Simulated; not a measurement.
# The cost of calculations on CH5B2F

CH5B2F (SMILES BCBF) has 9 atoms, and is taken here as neutral and with spin multiplicity 3, which need not be its ground state. A run at the PBE0/def2-TZVPD level (196 basis functions) needed 11 s, on 2 threads of an Arm Neoverse V1. Every run below took under a minute.

Neighbour distances: B–F 1.33 Å, B–C 1.56 Å, C–H 1.10 to 1.11 Å, B–H 1.21 Å. Single point, computed with an electronic-structure code. Settings: def2-TZVPD (196 functions); unrestricted. PBE0 took 11 s on 2 threads of an Arm Neoverse V1. Result: energy −190.35963 hartree.

Another geometry was used too. Neighbour distances: B–F 1.32 Å, B–C 1.57 to 1.58 Å, C–H 1.09 Å, B–H 1.17 to 1.18 Å. Single point, run with an electronic-structure code. Settings: def2-SVP (81 functions); unrestricted; no search from other starts. r²SCAN-D4 took 2.8 s on 2 threads of an Arm Neoverse V1. Result: energy −190.26413 hartree.

The PBE0/def2-TZVPD run was launched with `dft run input.yaml --threads 2 --pin off --max-ram 4350MiB --events-out events.jsonl --progress --plain --runs-dir runs`.

Each time is the wall time of a single run on a shared host, where other jobs can slow it. The program was a development build of December 2026, and later builds may differ in speed. Unless noted, its times include a search for a lower state from other starts. Results belong to these settings; their convergence is not shown here.
